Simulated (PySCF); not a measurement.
# What revPBE and PBE0 cost for C3H11NSi2

C3H11NSi2 (SMILES N[SiH2][SiH2]C1CC1) has 17 atoms, and is taken here as neutral and with spin multiplicity 1. A TDDFT calculation at the PBE0/def2-SVPD level (216 basis functions) finished in 32 s in PySCF, on 1 thread of an Arm Neoverse V2.

Neighbour distances include: Si–Si 2.31 Å, Si–N 1.73 Å, Si–C 1.89 Å, C–C 1.49 to 1.50 Å. TDDFT calculations with polarisability, run with PySCF 2.14.0 (with in-house routines). Settings: density fitting.

| Method | Basis | Lowest singlet excitation (eV) | HOMO–LUMO gap (eV) | Wall time | Hardware | Notes |
| --- | --- | --- | --- | --- | --- | --- |
| revPBE | 6-31G (84 functions) | 4.87 | 4.77 | 28 s | 1 thread, Intel Xeon Platinum 8259CL (Cascade Lake) | 6 singlets |
| PBE0 | def2-SVPD (216 functions) | 5.60 | 6.98 | 32 s | 1 thread, Arm Neoverse V2 | 6 singlets and 2 triplets |

No ratio is drawn from the two times, since the runs differ in hardware and settings.

Times are wall-clock times, each measured once on a host shared with other jobs, which makes it rough. Results belong to these settings; their convergence is not shown here.
